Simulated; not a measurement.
What PBE and CCSD(T) cost for Si2H7Cl

Si2H7Cl (SMILES Cl.[SiH3][SiH3]) has 10 atoms, and is taken here as neutral and with spin multiplicity 1. A run at the CCSD(T)/def2-TZVPPD level (266 basis functions) finished in 77 s, on 4 threads of an Arm Neoverse V2. Every run below took under five minutes.

Neighbour distances: Si–Si 2.34 Å, Cl–H 1.28 Å, Si–H 1.49 Å. No bond of normal length joins HCl and Si2H6, which come within 1.98 Å. Single points, computed with an electronic-structure code. Hardware for each run: 4 threads of an Arm Neoverse V2.

Method     Basis                        Energy (hartree)  Correlation energy (hartree)  Wall time  Notes
PBE-D4     def2-TZVPPD (266 functions)  −1042.91147       –                             2.1 s
revPBE-D4  def2-TZVPPD (266 functions)  −1043.22513       –                             1.9 s
B97M-V     def2-TZVPPD (266 functions)  −1043.14548       –                             8.5 s
r²SCAN-D4  def2-TZVPPD (266 functions)  −1043.32271       –                             4.1 s
HF         STO-3G (34 functions)        −1029.82698       –                             0.10 s
B3LYP-D4   def2-TZVPPD (266 functions)  −1043.49251       –                             3.0 s
HSE06-D4   def2-TZVPPD (266 functions)  −1042.99066       –                             2.8 s
ωB97M-V    def2-TZVPPD (266 functions)  −1043.31651       –                             9.0 s
B2PLYP     def2-TZVPPD (266 functions)  −1043.03015       –                             4.9 s      15 frozen orbitals
MP2        def2-QZVPPD (462 functions)  −1042.00651       −0.51284                      16 s       15 frozen orbitals
CCSD(T)    def2-TZVPPD (266 functions)  −1042.02787       −0.56446                      77 s       15 frozen orbitals

At the same numerical settings on the same kind of machine, ωB97M-V/def2-TZVPPD took about 4.4 times as long as PBE-D4/def2-TZVPPD, B2PLYP/def2-TZVPPD about 2.4 times and CCSD(T)/def2-TZVPPD about 37 times. No ratio to PBE-D4/def2-TZVPPD is drawn for MP2/def2-QZVPPD, since the runs differ in settings.

The CCSD(T)/def2-TZVPPD run was launched with:
    dft run in.yaml --threads 4 --pin off --events-out ev --progress --plain --max-ram 9574MiB

Each time is the wall time of a single run on a shared host, where other jobs can slow it. The program was a development build of December 2026, and later builds may differ in speed. Unless noted, its times include a search for a lower state from other starts. Results belong to these settings; their convergence is not shown here.
